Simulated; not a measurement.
# CH7BGaNO at 11 levels of theory: results, times and hardware

CH7BGaNO (SMILES C[BH][Ga]([NH2])[OH]) has 12 atoms, and is taken here as neutral and with spin multiplicity 1. A run at the CCSD(T)/def2-TZVPP level (270 basis functions) finished in 3.1 s, on one NVIDIA H100 GPU and 2 threads of an AMD EPYC 7R13 (Zen 3). Every run below took under a minute.

Neighbour distances include: Ga–O 1.80 Å, Ga–N 1.83 Å, Ga–B 2.09 Å, B–C 1.55 Å. Single points, run with an electronic-structure code.

| Method | Basis | Energy (hartree) | Correlation energy (hartree) | HOMO–LUMO gap (eV) | Dipole (D) | Wall time | Hardware | Notes |
| --- | --- | --- | --- | --- | --- | --- | --- | --- |
| BLYP-D4 | def2-TZVPP (270 functions) | −2122.13262 | – | 2.90 | – | 3.8 s | 2 threads, AMD EPYC 7R13 (Zen 3) |  |
| revPBE-D4 | def2-TZVPP (270 functions) | −2121.93437 | – | 2.90 | – | 3.5 s | 2 threads, AMD EPYC 7R13 (Zen 3) |  |
| B97M-V | def2-TZVPP (270 functions) | −2121.72481 | – | 3.46 | – | 14 s | 2 threads, AMD EPYC 7R13 (Zen 3) |  |
| r²SCAN-D4 | def2-TZVPP (270 functions) | −2121.99665 | – | 3.48 | 1.94 | 7.0 s | 2 threads, AMD EPYC 7R13 (Zen 3) | also forces |
| CAM-B3LYP-D4 | def2-TZVPP (270 functions) | −2122.15393 | – | 7.80 | – | 7.0 s | 2 threads, AMD EPYC 7R13 (Zen 3) |  |
| HSE06-D4 | def2-TZVPP (270 functions) | −2121.62473 | – | 4.44 | – | 6.0 s | 2 threads, AMD EPYC 7R13 (Zen 3) |  |
| PBE0-D4 | def2-TZVPP (270 functions) | −2121.63662 | – | 5.23 | – | 5.5 s | 2 threads, AMD EPYC 7R13 (Zen 3) |  |
| PBE-QIDH | def2-TZVPP (270 functions) | −2121.26837 | – | – | – | 11 s | 2 threads, AMD EPYC 7R13 (Zen 3) | 13 frozen orbitals |
| MP2 | def2-QZVPP (527 functions) | −2120.62291 | −1.26369 | – | – | 4.6 s | 1 × NVIDIA H100 + 2 threads, AMD EPYC 7R13 (Zen 3) | 13 frozen orbitals |
| RPA@PBE | def2-TZVPP (270 functions) | −2120.78228 | −1.54484 | – | – | 15 s | 2 threads, AMD EPYC 7R13 (Zen 3) | 13 frozen orbitals |
| CCSD(T) | def2-TZVPP (270 functions) | −2120.33909 | −1.03004 | – | – | 3.1 s | 1 × NVIDIA H100 + 2 threads, AMD EPYC 7R13 (Zen 3) | 13 frozen orbitals |

At the same numerical settings on the same kind of machine, PBE0-D4/def2-TZVPP took about 0.39 times as long as B97M-V/def2-TZVPP, PBE-QIDH/def2-TZVPP about 0.75 times and RPA@PBE/def2-TZVPP about 1.1 times. A ratio under one can come from fewer iterations or a quieter host. No ratio to B97M-V/def2-TZVPP is drawn for MP2/def2-QZVPP or CCSD(T)/def2-TZVPP, since the runs differ in hardware or settings.

The CCSD(T)/def2-TZVPP run was launched with `dft run in.yaml --threads 2 --pin off --events-out ev --progress --plain --max-ram 22528MiB --backend cuda --devices 0, --max-vram 18GiB`.

Each time is the wall time of a single run on a shared host, where other jobs can slow it. Other jobs may have used the GPU too. The program was a development build of December 2026, and later builds may differ in speed. Unless noted, its times include a search for a lower state from other starts. The results hold for the settings shown, and need not be converged.
